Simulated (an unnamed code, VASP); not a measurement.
# How long does G₀W₀@PBE take for Li2ClF?

The system is a crystal of composition Li2ClF. A run at the G₀W₀@PBE level (4 atoms, 4×4×4 k mesh) needed 11 min in VASP, with 1 MPI rank on an Intel Xeon.

Cell: 4 atoms, space group P4/mmm, edges of 3.343, 3.343 and 4.601 Å, angles of 90°, 12.86 Å³ per atom. Single points, run with VASP 6.6.1. Settings: no spin polarisation.

| Method | Basis | k mesh | Gap (eV) | Wall time | Hardware | Notes |
| --- | --- | --- | --- | --- | --- | --- |
| PBE | PAW (Cl, F, Li_sv), 520 eV | 8×8×6 | 6.60 | 43 s | 1 MPI rank, Intel Xeon Platinum 8488C (Sapphire Rapids) | also forces and stress |
| r²SCAN | PAW (Cl, F, Li_sv), 520 eV | 8×8×6 | 7.30 | 2.4 min | 1 MPI rank, Intel Xeon Platinum 8488C (Sapphire Rapids) | also forces and stress |
| HSE06 | PAW (Cl, F, Li_sv), 520 eV | 6×6×4 | 8.05 | 32 min | 1 MPI rank, Intel Xeon | also forces, stress and fields on a grid |
| G₀W₀@LDA | PAW (Cl_GW, F_GW, Li_GW), 500 eV | 4×4×4 | 9.54 | 6.5 min | 1 MPI rank, Intel Xeon | 201 bands; screening to 140 eV; PRECFOCK = Fast |
| G₀W₀@PBE | PAW (Cl_GW, F_GW, Li_GW), 500 eV | 4×4×4 | 9.69 | 11 min | 1 MPI rank, Intel Xeon | 222 bands; screening to 150 eV; PRECFOCK = Fast |
| G₀W₀@r²SCAN | PAW (Cl_GW, F_GW, Li_GW), 500 eV | 4×4×4 | 10.12 | 16 min | 1 MPI rank, AMD EPYC (Zen 4) | 201 bands; screening to 140 eV; PRECFOCK = Fast |

At the same numerical settings on the same kind of machine, r²SCAN took about 3.3 times as long as PBE. No ratio to PBE is drawn for the other higher levels, since the runs differ in hardware and settings. The gap is 0.70 eV wider with r²SCAN than with PBE. The 9.54 eV of G₀W₀@LDA is a quasiparticle gap; its starting point has 6.17 eV. The times of r²SCAN and HSE06 include a first step with PBE, which took 34 s and 17 s. Of the 16 min for G₀W₀@r²SCAN, the GW step itself took 11 min.

The cell is the same as above. Single points, computed with the unnamed code. Settings: no spin polarisation.

| Method | Basis | k mesh | Gap (eV) | Pressure (GPa) | Hardware | Notes |
| --- | --- | --- | --- | --- | --- | --- |
| PBE | PAW, 420 eV | 8×8×6 | 6.59 | 1.4 | 2 threads, Intel Xeon Platinum 8259CL (Cascade Lake) | also forces, stress, bands on a path and fields on a grid |
| r²SCAN | PAW, 500 eV | 6×6×4 | 7.31 | 0.0 | 4 threads, Intel Xeon 6975P-C (Granite Rapids) | also forces and stress |
| PBE0 | PAW, 420 eV | 6×6×4 | 8.79 | 0.2 | 2 threads, Intel Xeon Platinum 8259CL (Cascade Lake) | also forces, stress and bands on a path |
| G₀W₀@PBE | PAW, 420 eV | 4×4×4 | 9.73 | – | 2 threads, Arm Neoverse V1 | 355 empty bands; screening to 210 eV; contour deformation |

No ratio to PBE is drawn for r²SCAN, PBE0 or G₀W₀@PBE, since the runs differ in hardware or settings. The 9.73 eV of G₀W₀@PBE is a quasiparticle gap; its starting point has 6.59 eV.

Starting cell: 4 atoms, space group P4/mmm, edges of 3.380, 3.380 and 4.647 Å, angles of 90°, 13.27 Å³ per atom. Relaxation of cell and atoms, run with VASP 6.6.1. Settings: plane waves to 600 eV with PAW (Cl, F, Li_sv); an 8×8×6 k mesh; no spin polarisation. r²SCAN took 9.9 min with 1 MPI rank on an AMD EPYC (Zen 5). Result: relaxed volume 12.66 Å³/atom, gap 7.29 eV.

The time of r²SCAN includes a first step with PBE, which took 27 s.

Each step of the G₀W₀@PBE (VASP) run was launched with `mpirun -np 1 vasp_std > vasp.out`.

Times are wall-clock times, each measured once on a host shared with other jobs, which makes it rough. The unnamed code was a development build of December 2026. Gaps are read on the k mesh, which can miss the band edges. The results hold for the settings shown, and need not be converged.
